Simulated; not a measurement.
# Timings for As: PBEsol and r²SCAN

The system is a crystal of composition As. A relaxation of cell and atoms at the r²SCAN level (4 atoms, 8×1×6 k mesh) needed 18 min, on 1 thread of an Intel Xeon at 2.5 GHz (Skylake/Cascade Lake).

Starting cell: 4 atoms, space group Pmna, edges of 3.621, 37.381 and 4.908 Å, angles of 90°, 166.07 Å³ per atom. Relaxation of cell and atoms, computed with an electronic-structure code. Settings: plane waves to 500 eV with PAW; an 8×1×6 k mesh; no spin polarisation. r²SCAN took 18 min on 1 thread of an Intel Xeon at 2.5 GHz (Skylake/Cascade Lake). Result: relaxed volume 163.65 Å³/atom, gap 1.14 eV.

Starting cell: 4 atoms, space group Pmna, edges of 3.799, 37.419 and 4.245 Å, angles of 90°, 150.88 Å³ per atom. Relaxation of cell and atoms, computed with an electronic-structure code. Settings: plane waves to 420 eV with PAW; a 10×1×8 k mesh; no spin polarisation. PBEsol took 4.4 min on 1 thread of an Intel Xeon Platinum 8488C (Sapphire Rapids). Result: relaxed volume 154.13 Å³/atom, gap 0.35 eV.

The r²SCAN run was launched with `dft run input.yaml --threads 1 --pin off --max-ram 2560MiB --backend cpu --events-out ev --progress --plain --runs-dir out`.

Times are wall-clock times, each measured once on a host shared with other jobs, which makes it rough. The times of the program are those of a development build of December 2026. Gaps are read on the k mesh, which can miss the band edges. The results hold for the settings shown, and need not be converged.
